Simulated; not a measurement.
# How long does PBE0 take for C3H7AlOSi?

C3H7AlOSi (SMILES C=[C]([AlH2])[SiH2]C=O) has 13 atoms, and is taken here as neutral and with spin multiplicity 1. A geometry optimisation at the PBE0/def2-SVP level (127 basis functions) needed 2.7 min, on 2 threads of an Intel Xeon Platinum 8488C (Sapphire Rapids). Every run below took under five minutes.

Neighbour distances at the start include: Si–C 1.79 to 1.91 Å, Al–C 1.98 Å, C–O 1.24 Å, C–C 1.30 Å. Geometry optimisations, run with an electronic-structure code. Settings: def2-SVP (127 functions).

| Method | Energy (hartree) | Dipole (D) | Wall time | Hardware |
| --- | --- | --- | --- | --- |
| PBE-D4 | −724.80775 | 3.77 | 85 s | 4 threads, Arm Neoverse V1 |
| PBE0 | −724.86138 | 4.09 | 2.7 min | 2 threads, Intel Xeon Platinum 8488C (Sapphire Rapids) |

No cost ratio is given, since the runs differ in hardware and settings.

The PBE0 run was launched with `dft run input.yaml --threads 2 --pin off --max-ram 3072MiB --backend cpu --events-out ev --progress --plain --runs-dir out`.

Each time is the wall time of a single run on a shared host, where other jobs can slow it. The program was a development build of December 2026, and later builds may differ in speed. Unless noted, its times include a search for a lower state from other starts. Results belong to these settings; their convergence is not shown here.
